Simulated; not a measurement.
# What PBE and HSE06 cost for In14SnP16

The system is a supercell of composition In14SnP16 with a charge of −1 per cell. A run at the HSE06 level (31 atoms, 1×1×1 shifted k mesh) finished in 3.4 min, on 8 threads of an Arm Neoverse V1, building on an earlier run.

Cell: 31 atoms, edges of 10.233 Å, angles of 109.5°, 26.61 Å³ per atom. Single points with forces, run with an electronic-structure code. Settings: a 1×1×1 shifted k mesh; spin-polarised; total moment held. Each one ran with 8 threads of an Arm Neoverse V1.

| Method | Basis | Gap (eV) | Largest force (eV/Å) | Net moment (μB) | Wall time | Notes |
| --- | --- | --- | --- | --- | --- | --- |
| PBE | PAW (an earlier set), 550 eV | 0.13 | 0.027 | 1.00 | 17 s |  |
| r²SCAN | PAW (an earlier set), 500 eV | 0.25 | 0.243 | 1.00 | 26 s |  |
| HSE06 | PAW (an earlier set), 420 eV | – | 0.305 | – | 3.4 min | started from an earlier run; also populations, field gradients and analysis of states |

No ratio to PBE is drawn for r²SCAN or HSE06, since the runs differ in settings. At one k point in this cell, the results of HSE06 may be off.

The HSE06 run was launched with `dft run input.yaml --threads 8 --pin off --max-ram 19783MiB --backend cpu --events-out ev --progress --plain --runs-dir out`.

Times are wall-clock times, each measured once on a shared host, where other jobs can slow it. The times of the program are those of a development build of December 2026. With spin, its times can include a search for a lower state. Gaps lie between the cell's highest filled and lowest empty level on the k mesh. The 1×1×1 mesh is coarse, and a denser one would cost more. Results belong to these settings; their convergence is not shown here.
